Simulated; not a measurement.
# C4H8Br2MnN2 at 7 levels of theory: results, times and hardware

C4H8Br2MnN2 has 17 atoms, and is taken here as neutral and with spin multiplicity 4, which need not be its ground state. A run at the MP2/def2-SVP level (219 basis functions) needed 19 s, on 4 threads of an Arm Neoverse V2, building on an earlier run.

Neighbour distances include: Mn–Br 2.35 Å, Mn–N 1.96 Å, C–N 1.34 to 1.45 Å, C–C 1.41 Å. Single points, run with an electronic-structure code. Settings: unrestricted; no search from other starts; started from an earlier run. Hardware for each run: 4 threads of an Arm Neoverse V2.

| Method | Basis | Energy (hartree) | Correlation energy (hartree) | Wall time | Notes |
| --- | --- | --- | --- | --- | --- |
| PBE-D4 | def2-TZVP (375 functions) | −6564.98777 | – | 20 s |  |
| B97M-V | def2-TZVP (375 functions) | −6565.09373 | – | 93 s |  |
| r²SCAN-D4 | def2-TZVP (375 functions) | −6566.11602 | – | 48 s |  |
| HF | STO-3G (92 functions) | −6489.01331 | – | 3.3 s |  |
| PBE0-D4 | def2-TZVP (375 functions) | −6565.17953 | – | 65 s |  |
| PBE-QIDH | def2-TZVP (375 functions) | −6564.32838 | – | 79 s | 29 frozen orbitals |
| MP2 | def2-SVP (219 functions) | −6560.39994 | −1.61736 | 19 s | 29 frozen orbitals |

No ratio to PBE-D4/def2-TZVP is drawn for the higher levels, because of different settings or a start from an earlier run. ⟨S²⟩ of the unrestricted determinant reaches 4.98, against 3.75 for a pure spin state.

The MP2/def2-SVP run was launched with `dft run in.yaml --threads 4 --pin off --events-out ev --progress --plain --max-ram 9574MiB`.

Each time is the wall time of a single run on a host shared with other jobs, which makes it rough. The times of the program are those of a development build of December 2026. The results hold for the settings shown, and need not be converged.
